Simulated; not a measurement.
# How long does RPA@PBE take for Cd7?

Cd7 has 7 atoms, and is taken here with a charge of −1 and with spin multiplicity 2. A run at the RPA@PBE/def2-TZVPD level (280 basis functions) finished in 68 s, on 4 threads of an Arm Neoverse V1, building on an earlier run. Every run below took under five minutes.

Neighbour distances: Cd–Cd 2.99 to 3.18 Å. Single points, run with an electronic-structure code. Settings: def2-TZVPD (280 functions); unrestricted; no search from other starts; core potential; started from an earlier run. Each one ran with 4 threads of an Arm Neoverse V1.

| Method | Energy (hartree) | Correlation energy (hartree) | Wall time | Notes |
| --- | --- | --- | --- | --- |
| BLYP | −1174.30708 | – | 17 s |  |
| revPBE | −1174.92667 | – | 17 s |  |
| r²SCAN | −1174.96529 | – | 41 s |  |
| LC-ωPBE | −1174.57495 | – | 69 s |  |
| PBE0 | −1174.50934 | – | 34 s |  |
| MP2 | −1171.76442 | −3.62460 | 2.4 min | no frozen orbitals |
| RPA@PBE | −1172.64251 | −4.62623 | 68 s | no frozen orbitals |

No ratio to BLYP is drawn for the higher levels, because of a start from an earlier run. The highest filled level lies above zero in at least one run, where the extra charge is then held only by the finite basis. ⟨S²⟩ of the unrestricted determinant reaches 0.92, against 0.75 for a pure spin state.

The RPA@PBE run was launched with `dft run in.yaml --threads 4 --pin off --events-out ev --progress --plain --max-ram 4787MiB`.

Each time is the wall time of a single run on a shared host, where other jobs can slow it. The program was a development build of December 2026, and later builds may differ in speed. Results belong to these settings; their convergence is not shown here.
